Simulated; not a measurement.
C10H18NiO6 at 5 levels of theory: results, times and hardware

C10H18NiO6 has 35 atoms, and is taken here with a charge of +1 and with spin multiplicity 4, which need not be its ground state. A run at the CAM-B3LYP-D4/def2-TZVP level (649 basis functions) finished in 23 s, on one NVIDIA H100 GPU and 2 threads of an AMD EPYC 7R13 (Zen 3), building on an earlier run. Every run below took under a minute.

Neighbour distances include: Ni–O 1.97 to 2.26 Å, C–O 1.27 to 1.28 Å, C–C 1.41 to 1.52 Å, O–H 0.98 to 0.99 Å. Single points, computed with an electronic-structure code. Settings: def2-TZVP (649 functions); unrestricted; no search from other starts; density fitting; started from an earlier run. Hardware for each run: one NVIDIA H100 GPU and 2 threads of an AMD EPYC 7R13 (Zen 3).

Method        Energy (hartree)  Wall time
PBE-D4        −2350.61598       9.0 s
r²SCAN-D4     −2351.36582       13 s
CAM-B3LYP-D4  −2351.53207       23 s
r²SCAN0-D4    −2351.17908       14 s
r²SCANh-D4    −2351.28628       10 s

No ratio to PBE-D4 is drawn for the higher levels, because of a start from an earlier run.

The CAM-B3LYP-D4 run was launched with:
    dft run in.yaml --threads 2 --pin off --events-out ev --progress --plain --max-ram 22528MiB --backend cuda --devices 0, --max-vram 18GiB

Times are wall-clock times, each measured once on a host shared with other jobs, which makes it rough. Other jobs may have used the GPU too. The program was a development build of December 2026, and later builds may differ in speed. The results hold for the settings shown, and need not be converged.
